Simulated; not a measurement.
# What HF and r²SCAN cost for Si2Cl2

Si2Cl2 (SMILES [Si]=[Si](Cl)Cl) has 4 atoms, and is taken here as neutral and with spin multiplicity 1. A run at the r²SCAN-D4/def2-SVP level (72 basis functions) finished in 0.66 s, on 1 thread of an AMD EPYC 9R45 (Zen 5).

Neighbour distances: Si–Cl 2.04 to 2.12 Å, Si–Si 2.18 Å. Single points, computed with an electronic-structure code. Hardware for each run: 1 thread of an AMD EPYC 9R45 (Zen 5).

| Method | Basis | Energy (hartree) | HOMO–LUMO gap (eV) | Wall time | Notes |
| --- | --- | --- | --- | --- | --- |
| r²SCAN-D4 | def2-SVP (72 functions) | −1498.79331 | 0.73 | 0.66 s | no search from other starts |
| HF | STO-3G (36 functions) | −1480.32051 | – | 0.10 s |  |

No ratio is drawn from the two times, since the runs differ in settings.

The r²SCAN-D4/def2-SVP run was launched with `dft run input.yaml --threads 1 --pin off --max-ram 2610MiB --events-out events.jsonl --progress --plain --runs-dir runs`.

Times are wall-clock times, each measured once on a shared host, where other jobs can slow it. The program was a development build of December 2026, and later builds may differ in speed. Unless noted, its times include a search for a lower state from other starts. The results hold for the settings shown, and need not be converged.
